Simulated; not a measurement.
# SiHO2Cl2 at 11 levels of theory: results, times and hardware

SiHO2Cl2 has 6 atoms, and is taken here with a charge of +1 and with spin multiplicity 1. A run at the CCSD(T)/def2-SVP level (87 basis functions) took 6.9 s, on 1 thread of an Arm Neoverse V1. Every run below took under a minute.

Neighbour distances: Si–Cl 1.96 to 2.32 Å, O–Cl 1.79 Å, Si–O 1.58 to 1.67 Å, O–H 0.97 Å. Single points, run with an electronic-structure code. Settings: def2-SVP (87 functions). Each run used 1 thread of an Arm Neoverse V1.

| Method | Energy (hartree) | Correlation energy (hartree) | Wall time | Notes |
| --- | --- | --- | --- | --- |
| PBE | −1359.50539 | – | 2.0 s |  |
| SVWN5 | −1355.01096 | – | 1.2 s |  |
| r²SCAN | −1360.02061 | – | 4.8 s |  |
| HF | −1357.46965 | – | 1.1 s |  |
| B3LYP | −1360.21354 | – | 2.7 s |  |
| PBE0-D4 | −1359.59649 | – | 2.8 s |  |
| ωB97M-V | −1360.08325 | – | 14 s |  |
| B2PLYP | −1359.63268 | – | 4.8 s | 17 frozen orbitals |
| MP2 | −1358.19469 | −0.72504 | 1.7 s | 17 frozen orbitals |
| RPA@PBE | −1358.53325 | −1.11810 | 3.6 s | 17 frozen orbitals |
| CCSD(T) | −1358.24655 | −0.77689 | 6.9 s | 17 frozen orbitals |

At the same numerical settings on the same kind of machine, ωB97M-V took about 7.1 times as long as PBE, B2PLYP about 2.4 times and RPA@PBE about 1.8 times. No ratio to PBE is drawn for MP2 or CCSD(T), because of different settings or searches for a lower state. MP2 gives 93 % of the correlation energy of CCSD(T).

The CCSD(T) run was launched with `dft run run.yaml --threads 1 --pin off --max-ram 3480MiB --events-out events.jsonl --progress --plain --runs-dir runs`.

Times are wall-clock times, each measured once on a shared host, where other jobs can slow it. The program was a development build of December 2026, and later builds may differ in speed. Unless noted, its times include a search for a lower state from other starts. Results belong to these settings; their convergence is not shown here.
